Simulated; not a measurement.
# AgGe5 at 8 levels of theory: results, times and hardware

AgGe5 has 6 atoms, and is taken here with a charge of +1 and with spin multiplicity 1. A run at the RPA@PBE/def2-TZVP level (280 basis functions) needed 20 s, on 4 threads of an Arm Neoverse V1, building on an earlier run. Every run below took under a minute.

Neighbour distances: Ag–Ge 2.61 to 3.08 Å, Ge–Ge 2.45 to 2.57 Å. Single points, computed with an electronic-structure code. Settings: def2-TZVP (280 functions); no search from other starts; core potential; started from an earlier run. Each one ran with 4 threads of an Arm Neoverse V1.

| Method | Energy (hartree) | Correlation energy (hartree) | HOMO–LUMO gap (eV) | Wall time | Notes |
| --- | --- | --- | --- | --- | --- |
| BLYP-D4 | −10532.21296 | – | 1.85 | 10 s |  |
| PBE-D4 | −10530.39162 | – | 1.91 | 9.0 s | also forces |
| B97M-V | −10529.92040 | – | 2.06 | 29 s |  |
| r²SCAN-D4 | −10531.90659 | – | 2.07 | 17 s |  |
| HF | −10522.76180 | – | 7.22 | 15 s |  |
| PBE0-D4 | −10530.60054 | – | 3.23 | 21 s |  |
| MP2 | −10524.50164 | −1.73984 | – | 24 s | 45 frozen orbitals |
| RPA@PBE | −10525.00236 | −2.37393 | – | 20 s | 45 frozen orbitals |

No ratio to PBE-D4 is drawn for the higher levels, since the runs differ in settings.

The RPA@PBE run was launched with `dft run in.yaml --threads 4 --pin off --events-out ev --progress --plain --max-ram 4787MiB`.

Each time is the wall time of a single run on a shared host, where other jobs can slow it. The times of the program are those of a development build of December 2026. Results belong to these settings; their convergence is not shown here.
